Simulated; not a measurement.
# What PBE and PBE0 cost for Cu2F2

Cu2F2 has 4 atoms, and is taken here as neutral and with spin multiplicity 3, which need not be its ground state. A run at the PBE0-D4/def2-TZVP level (152 basis functions) finished in 9.5 s, on 4 threads of an Arm Neoverse V2. Every run below took under ten seconds.

Neighbour distances: Cu–Cu 2.37 Å, Cu–F 1.96 Å. Single points, run with an electronic-structure code. Settings: def2-TZVP (152 functions); unrestricted; no search from other starts. Each run used 4 threads of an Arm Neoverse V2.
- PBE-D4 (started from an earlier run): 3.1 s; energy −3480.14683 hartree
- r²SCAN-D4 (started from an earlier run): 9.0 s; energy −3480.70889 hartree
- PBE0-D4: 9.5 s; energy −3480.11611 hartree

No ratio to PBE-D4 is drawn for r²SCAN-D4 or PBE0-D4, because of different settings or a start from an earlier run.

The PBE0-D4 run was launched with `dft run in.yaml --threads 4 --pin off --events-out ev --progress --plain --max-ram 3916MiB`.

Each time is the wall time of a single run on a shared host, where other jobs can slow it. The times of the program are those of a development build of December 2026. Results belong to these settings; their convergence is not shown here.
